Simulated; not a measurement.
# GeOCl2: results and run times by method

GeOCl2 has 4 atoms, and is taken here as neutral and with spin multiplicity 1. A run at the CCSD(T)/def2-TZVPP level (163 basis functions) finished in 4.3 s, on 8 threads of an Intel Xeon 6975P-C (Granite Rapids). Every run below took under ten seconds.

Neighbour distances: Ge–Cl 2.11 Å, Ge–O 1.62 Å. The geometry need not be a minimum. Single points, run with an electronic-structure code. Each run used 8 threads of an Intel Xeon 6975P-C (Granite Rapids).

| Method | Basis | Energy (hartree) | Correlation energy (hartree) | HOMO–LUMO gap (eV) | Wall time | Notes |
| --- | --- | --- | --- | --- | --- | --- |
| BLYP-D4 | def2-TZVPP (163 functions) | −3072.81096 | – | – | 0.40 s |  |
| PBE-D4 | def2-TZVPP (163 functions) | −3071.99538 | – | – | 0.40 s |  |
| B97M-V | def2-TZVPP (163 functions) | −3072.09836 | – | – | 1.1 s |  |
| r²SCAN-D4 | def2-TZVPP (163 functions) | −3072.64638 | – | – | 0.80 s |  |
| B3LYP-D4 | def2-TZVPP (163 functions) | −3072.82427 | – | – | 0.60 s |  |
| PBE0-D4 | def2-TZVPP (163 functions) | −3072.10625 | – | 6.05 | 0.60 s |  |
| ωB97M-V | def2-TZVPP (163 functions) | −3072.56976 | – | – | 1.4 s |  |
| B2PLYP | def2-TZVPP (163 functions) | −3072.07972 | – | – | 1.0 s | 20 frozen orbitals |
| MP2 | def2-QZVPP (286 functions) | −3070.58472 | −1.17959 | – | 2.5 s | 20 frozen orbitals |
| RPA@PBE | def2-TZVPP (163 functions) | −3070.58106 | −1.32211 | – | 0.85 s | 20 frozen orbitals |
| CCSD(T) | def2-TZVPP (163 functions) | −3070.24802 | −0.91501 | – | 4.3 s | 20 frozen orbitals |

At the same numerical settings on the same kind of machine, ωB97M-V/def2-TZVPP took about 1.3 times as long as B97M-V/def2-TZVPP, B2PLYP/def2-TZVPP about as long and CCSD(T)/def2-TZVPP about 3.9 times. No ratio to B97M-V/def2-TZVPP is drawn for the other higher levels, because of different settings or a very short run.

The CCSD(T)/def2-TZVPP run was launched with `dft run in.yaml --threads 8 --pin off --events-out ev --progress --plain --max-ram 19148MiB`.

Each time is the wall time of a single run on a shared host, where other jobs can slow it. The program was a development build of December 2026, and later builds may differ in speed. Unless noted, its times include a search for a lower state from other starts. Results belong to these settings; their convergence is not shown here.
